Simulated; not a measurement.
Timings for Rb2MgF4: PBEsol and r²SCAN

The system is a crystal of composition Rb2MgF4. A relaxation of cell and atoms at the r²SCAN+rVV10 level (7 atoms, 4×4×6 k mesh) took 38 s, on 4 threads of an Intel Xeon Platinum 8259CL (Cascade Lake). Every run below took under five minutes.

Starting cell: 7 atoms, space group P4/mmm, edges of 6.437, 6.437 and 3.592 Å, angles of 90°, 21.26 Å³ per atom. Relaxation of cell and atoms, computed with an electronic-structure code. Further output: fields on a grid. Settings: plane waves to 500 eV with PAW; a 4×4×6 k mesh; no spin polarisation. r²SCAN+rVV10 took 38 s on 4 threads of an Intel Xeon Platinum 8259CL (Cascade Lake). Result: relaxed volume 20.89 Å³/atom, gap 5.35 eV.

Starting cell: 7 atoms, space group P1, edges of 6.490, 6.500 and 3.539 Å, angles of 90.5°, 90.7° and 89.9°, 21.32 Å³ per atom. Relaxation of cell and atoms, run with an electronic-structure code. Further output: fields on a grid. Settings: plane waves to 420 eV with PAW; a 4×4×6 k mesh; no spin polarisation. PBEsol took 2.9 min on 4 threads of an Intel Xeon Platinum 8259CL (Cascade Lake). Result: relaxed volume 23.76 Å³/atom, gap 5.69 eV.

The r²SCAN+rVV10 run was launched with:
    dft run input.yaml --threads 4 --pin off --max-ram 4608MiB --backend cpu --events-out ev --progress --plain --runs-dir out

Times are wall-clock times, each measured once on a host shared with other jobs, which makes it rough. The program was a development build of December 2026, and later builds may differ in speed. Gaps are read on the k mesh, which can miss the band edges. The results hold for the settings shown, and need not be converged.
